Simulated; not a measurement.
# The cost of calculations on C2HInO

C2HInO (SMILES C#C[O][In]) has 5 atoms, and is taken here as neutral and with spin multiplicity 1. A run at the CCSD(T)/def2-TZVPP level (157 basis functions) finished in 33 s, on 1 thread of an Arm Neoverse V1. Every run below took under a minute.

Neighbour distances: In–O 2.09 Å, C–O 1.27 Å, C–C 1.22 Å, C–H 1.07 Å. Single points, computed with an electronic-structure code. Settings: core potential. Each one ran with 1 thread of an Arm Neoverse V1.

| Method | Basis | Energy (hartree) | Correlation energy (hartree) | HOMO–LUMO gap (eV) | Dipole (D) | Wall time | Notes |
| --- | --- | --- | --- | --- | --- | --- | --- |
| PBE0 | def2-TZVPD (179 functions) | −342.02213 | – | 3.93 | 5.18 | 9.0 s | also forces |
| CCSD(T) | def2-TZVPP (157 functions) | −341.24814 | −0.82801 | – | – | 33 s | 7 frozen orbitals |

No ratio is drawn from the two times, since the runs differ in settings.

Another geometry was used too. Neighbour distances: In–O 1.99 Å, C–O 1.28 Å, C–C 1.20 Å, C–H 1.04 Å. Single point, computed with an electronic-structure code. Settings: def2-SVP (73 functions); no search from other starts; core potential. r²SCAN-D4 took 1.8 s on 1 thread of an Arm Neoverse V1. Result: energy −341.99700 hartree.

The CCSD(T)/def2-TZVPP run was launched with `dft run input.yaml --threads 1 --pin off --max-ram 2610MiB --events-out events.jsonl --progress --plain --runs-dir runs`.

Times are wall-clock times, each measured once on a host shared with other jobs, which makes it rough. The program was a development build of December 2026, and later builds may differ in speed. Unless noted, its times include a search for a lower state from other starts. The results hold for the settings shown, and need not be converged.
